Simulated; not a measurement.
# Timings for CH4AlBO: PBE, CCSD(T) and more

CH4AlBO has 8 atoms, and is taken here as neutral and with spin multiplicity 1. A run at the CCSD(T)/def2-TZVPP level (191 basis functions) needed 52 s, on 2 threads of an Arm Neoverse V2. Every run below took under a minute.

Neighbour distances include: Al–O 1.79 Å, Al–B 1.97 Å, C–O 1.26 Å, Al–H 1.58 Å. Single points, run with an electronic-structure code. Settings: def2-TZVPP (191 functions). Each one ran with 2 threads of an Arm Neoverse V2.

| Method | Energy (hartree) | Correlation energy (hartree) | HOMO–LUMO gap (eV) | Wall time | Notes |
| --- | --- | --- | --- | --- | --- |
| PBE-D4 | −382.63346 | – | – | 4.2 s |  |
| r²SCAN-D4 | −382.83174 | – | – | 8.0 s |  |
| B3LYP-D4 | −382.97856 | – | – | 3.7 s |  |
| PBE0-D4 | −382.65103 | – | 1.90 | 3.9 s |  |
| ωB97M-V | −382.84295 | – | – | 13 s |  |
| CCSD(T) | −382.21505 | −0.65207 | – | 52 s | 8 frozen orbitals |

With matching settings and hardware, r²SCAN-D4 took about 1.9 times as long as PBE-D4, ωB97M-V about 3.1 times and CCSD(T) about 13 times. The T1 diagnostic reaches 0.067, so coupled cluster is less dependable here than usual.

The CCSD(T) run was launched with `dft run in.yaml --threads 2 --pin off --events-out ev --progress --plain --max-ram 4352MiB`.

Each time is the wall time of a single run on a shared host, where other jobs can slow it. The times of the program are those of a development build of December 2026. Unless noted, its times include a search for a lower state from other starts. Results belong to these settings; their convergence is not shown here.
